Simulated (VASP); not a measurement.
# PrOCl: results and run times by method

The system is a crystal of composition PrOCl. A run at the r²SCAN+U level (6 atoms, 5×5×3 k mesh) took 12 min in VASP, with 1 MPI rank on an AMD EPYC (Zen 5).

Cell: 6 atoms, space group P4/nmm, edges of 3.987, 3.987 and 7.030 Å, angles of 90°, 18.63 Å³ per atom. Single points with forces and stress, computed with VASP 6.6.1. Settings: a 5×5×3 k mesh.

| Method | Basis | Gap (eV) | Pressure (GPa) | Largest force (eV/Å) | Net moment (μB) | Wall time | Hardware | Notes |
| --- | --- | --- | --- | --- | --- | --- | --- | --- |
| LDA+U | PAW (Cl, O, Pr), 600 eV | 2.05 | −9.5 | 4.100 | – | 2.7 min | 1 MPI rank, Intel Xeon | U = 7 eV on Pr; no spin polarisation; also fields on a grid |
| PBE+U | PAW (Cl, O, Pr), 600 eV | 1.78 | −2.6 | 3.948 | 4.00 | 6.1 min | 1 MPI rank, Intel Xeon Platinum 8375C (Ice Lake) | U = 4 eV on Pr; spin-polarised; also populations |
| r²SCAN+U | PAW (Cl, O, Pr), 800 eV | none | −5.9 | 4.156 | – | 12 min | 1 MPI rank, AMD EPYC (Zen 5) | U = 2 eV on Pr; no spin polarisation |

No ratio to PBE+U is drawn for r²SCAN+U, since the runs differ in hardware and settings. The forces show that the atoms are well away from equilibrium. The time of r²SCAN+U includes a first step with PBE, which took 4.3 min.

Each step of the r²SCAN+U run was launched with `mpirun -np 1 vasp_std > vasp.out`.

Times are wall-clock times, each measured once on a host shared with other jobs, which makes it rough. Gaps are read on the k mesh, which can miss the band edges. Some runs may not have reached the lowest state. Results belong to these settings; their convergence is not shown here.
